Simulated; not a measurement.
# C5H8F2O at 3 levels of theory: results, times and hardware

C5H8F2O (SMILES CC1(F)CC(F)CO1) has 16 atoms, and is taken here as neutral and with spin multiplicity 1. A run at the CCSD(T)/def2-SVP level (152 basis functions) finished in 53 s, on 4 threads of an Arm Neoverse V1. Every run below took under a minute.

Neighbour distances: C–F 1.39 to 1.41 Å, C–O 1.39 to 1.42 Å, C–C 1.51 to 1.54 Å, C–H 1.10 to 1.11 Å. Single points, run with an electronic-structure code. Hardware for each run: 4 threads of an Arm Neoverse V1.

| Method | Basis | Energy (hartree) | Correlation energy (hartree) | Wall time | Notes |
| --- | --- | --- | --- | --- | --- |
| MP2 | def2-TZVPP (360 functions) | −469.50110 | −1.56726 | 11 s | 8 frozen orbitals |
| CCSD(T) | def2-SVP (152 functions) | −468.70894 | −1.33039 | 53 s | 8 frozen orbitals |

No cost ratio is given, since the runs differ in settings.

Another geometry was used too. Neighbour distances: C–F 1.38 to 1.41 Å, C–O 1.38 to 1.42 Å, C–C 1.52 to 1.54 Å, C–H 1.09 to 1.10 Å. Single point, run with an electronic-structure code. Settings: def2-SVP (152 functions); no search from other starts. r²SCAN-D4 took 2.1 s on 4 threads of an Arm Neoverse V1. Result: energy −469.66652 hartree.

The CCSD(T)/def2-SVP run was launched with `dft run input.yaml --threads 4 --pin off --max-ram 7830MiB --events-out events.jsonl --progress --plain --runs-dir runs`.

Each time is the wall time of a single run on a shared host, where other jobs can slow it. The program was a development build of December 2026, and later builds may differ in speed. Unless noted, its times include a search for a lower state from other starts. Results belong to these settings; their convergence is not shown here.
